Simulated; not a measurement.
# How long does CCSD(T) take for GeNH4F?

GeNH4F (SMILES [NH2][GeH2][F]) has 7 atoms, and is taken here as neutral and with spin multiplicity 1. A run at the CCSD(T)/def2-QZVPP level (323 basis functions) finished in 8.0 s, on one NVIDIA H100 GPU and 2 threads of an AMD EPYC 7R13 (Zen 3).

Neighbour distances: Ge–F 1.75 Å, Ge–N 1.81 Å, Ge–H 1.53 Å, N–H 1.01 Å. Single points, computed with an electronic-structure code.

| Method | Basis | Energy (hartree) | Correlation energy (hartree) | HOMO–LUMO gap (eV) | Dipole (D) | Wall time | Hardware | Notes |
| --- | --- | --- | --- | --- | --- | --- | --- | --- |
| BLYP-D4 | def2-TZVPP (166 functions) | −2234.15765 | – | 6.08 | – | 1.6 s | 2 threads, AMD EPYC 7R13 (Zen 3) |  |
| revPBE-D4 | def2-TZVPP (166 functions) | −2233.92057 | – | 6.23 | – | 1.2 s | 2 threads, AMD EPYC 7R13 (Zen 3) |  |
| B97M-V | def2-TZVPP (166 functions) | −2233.69213 | – | 6.86 | – | 5.5 s | 2 threads, AMD EPYC 7R13 (Zen 3) |  |
| r²SCAN-D4 | def2-TZVPP (166 functions) | −2234.04424 | – | 7.08 | 1.70 | 3.5 s | 2 threads, AMD EPYC 7R13 (Zen 3) | also forces |
| HSE06-D4 | def2-TZVPP (166 functions) | −2233.69689 | – | 7.79 | – | 3.7 s | 2 threads, AMD EPYC 7R13 (Zen 3) |  |
| LC-ωPBE | def2-TZVPP (166 functions) | −2233.77127 | – | 13.61 | – | 3.6 s | 2 threads, AMD EPYC 7R13 (Zen 3) |  |
| PBE0-D4 | def2-TZVPP (166 functions) | −2233.70371 | – | 8.57 | – | 2.4 s | 2 threads, AMD EPYC 7R13 (Zen 3) |  |
| B2PLYP | def2-TZVPP (166 functions) | −2233.66105 | – | – | – | 5.5 s | 2 threads, AMD EPYC 7R13 (Zen 3) | 11 frozen orbitals |
| MP2 | def2-TZVP (134 functions) | −2249.70226 | −0.72099 | – | – | 1.9 s | 2 threads, AMD EPYC 7R13 (Zen 3) | 11 frozen orbitals; scalar-relativistic |
| RPA@PBE | def2-TZVPP (166 functions) | −2232.78850 | −1.13376 | – | – | 2.8 s | 2 threads, AMD EPYC 7R13 (Zen 3) | 11 frozen orbitals |
| CCSD(T) | def2-TZVPP (166 functions) | −2232.47541 | −0.76583 | – | – | 4.3 s | 1 × NVIDIA H100 + 2 threads, AMD EPYC 7R13 (Zen 3) | 11 frozen orbitals |
| CCSD(T) | def2-QZVPP (323 functions) | −2232.81278 | −1.05291 | – | – | 8.0 s | 1 × NVIDIA H100 + 2 threads, AMD EPYC 7R13 (Zen 3) | 11 frozen orbitals |

With matching settings and hardware, RPA@PBE/def2-TZVPP took about 2.3 times as long as revPBE-D4/def2-TZVPP. No ratio to revPBE-D4/def2-TZVPP is drawn for the other higher levels, because of different hardware or settings or possibly different loads on the hosts. A busy host probably lengthened the runs of HSE06-D4/def2-TZVPP and LC-ωPBE/def2-TZVPP.

The CCSD(T)/def2-QZVPP run was launched with `dft run in.yaml --threads 2 --pin off --events-out ev --progress --plain --max-ram 22528MiB --backend cuda --devices 0, --max-vram 18GiB`.

Times are wall-clock times, each measured once on a shared host, where other jobs can slow it. Other jobs may have used the GPU too. The program was a development build of December 2026, and later builds may differ in speed. Unless noted, its times include a search for a lower state from other starts. Results belong to these settings; their convergence is not shown here.
